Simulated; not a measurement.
# C2H3PSn: results and run times by method

C2H3PSn (SMILES C=C=[P]#[SnH]) has 7 atoms, and is taken here as neutral and with spin multiplicity 1. A run at the r²SCAN-D4/def2-SVP level (87 basis functions) took 2.1 s, on 1 thread of an Arm Neoverse V2.

Neighbour distances include: Sn–P 2.55 Å, C–P 1.64 Å, C–C 1.30 Å, Sn–H 1.84 Å. Single points, computed with an electronic-structure code. Hardware for each run: 1 thread of an Arm Neoverse V2.
- r²SCAN-D4 (def2-SVP, 87 functions; no search from other starts; core potential): 2.1 s; energy −633.43143 hartree
- HF (STO-3G, 49 functions): 0.54 s; energy −6376.61518 hartree

No ratio is drawn from the two times, since the runs differ in settings.

The r²SCAN-D4/def2-SVP run was launched with `dft run input.yaml --threads 1 --pin off --max-ram 2610MiB --events-out events.jsonl --progress --plain --runs-dir runs`.

Each time is the wall time of a single run on a shared host, where other jobs can slow it. The program was a development build of December 2026, and later builds may differ in speed. Unless noted, its times include a search for a lower state from other starts. The results hold for the settings shown, and need not be converged.
